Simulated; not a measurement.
# C7H4BrN: results and run times by method

C7H4BrN (SMILES N#CC12C=CC3C1C32Br) has 13 atoms, and is taken here as neutral and with spin multiplicity 1. A run at the r²SCAN-D4/def2-SVP level (164 basis functions) took 2.6 s, on 4 threads of an Arm Neoverse V1.

Neighbour distances: C–Br 1.89 Å, C–N 1.14 Å, C–C 1.33 to 1.54 Å, C–H 1.07 to 1.08 Å. Single points, run with an electronic-structure code. Each one ran with 4 threads of an Arm Neoverse V1.

| Method | Basis | Energy (hartree) | Wall time | Notes |
| --- | --- | --- | --- | --- |
| r²SCAN-D4 | def2-SVP (164 functions) | −2897.17929 | 2.6 s | no search from other starts |
| HF | STO-3G (62 functions) | −2862.42516 | 0.34 s |  |

No ratio is drawn from the two times, since the runs differ in settings.

The r²SCAN-D4/def2-SVP run was launched with `dft run input.yaml --threads 4 --pin off --max-ram 7830MiB --events-out events.jsonl --progress --plain --runs-dir runs`.

Each time is the wall time of a single run on a host shared with other jobs, which makes it rough. The times of the program are those of a development build of December 2026. Unless noted, its times include a search for a lower state from other starts. Results belong to these settings; their convergence is not shown here.
